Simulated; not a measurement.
What PBE and CCSD(T) cost for C2H6N

C2H6N has 9 atoms, and is taken here with a charge of +1 and with spin multiplicity 1. A run at the CCSD(T)/def2-TZVPP level (177 basis functions) needed 35 s, on 2 threads of an Arm Neoverse V1. Every run below took under a minute.

Neighbour distances: C–N 1.58 Å, C–C 1.42 Å, N–H 1.02 Å, C–H 1.10 Å. Single points, computed with an electronic-structure code. Settings: def2-TZVPP (177 functions). Each run used 2 threads of an Arm Neoverse V1.

Method     Energy (hartree)  Correlation energy (hartree)  HOMO–LUMO gap (eV)  Wall time  Notes
PBE-D4     −134.03767        –                             –                   1.6 s
r²SCAN-D4  −134.13067        –                             –                   3.2 s
B3LYP-D4   −134.22768        –                             –                   2.3 s
PBE0-D4    −134.05221        –                             3.92                2.0 s
ωB97M-V    −134.14568        –                             –                   7.0 s
CCSD(T)    −133.93281        −0.57652                      –                   35 s       3 frozen orbitals

With matching settings and hardware, r²SCAN-D4 took about 1.9 times as long as PBE-D4, ωB97M-V about 4.2 times and CCSD(T) about 21 times.

The CCSD(T) run was launched with:
    dft run in.yaml --threads 2 --pin off --events-out ev --progress --plain --max-ram 4352MiB

Times are wall-clock times, each measured once on a host shared with other jobs, which makes it rough. The times of the program are those of a development build of December 2026. Unless noted, its times include a search for a lower state from other starts. The results hold for the settings shown, and need not be converged.
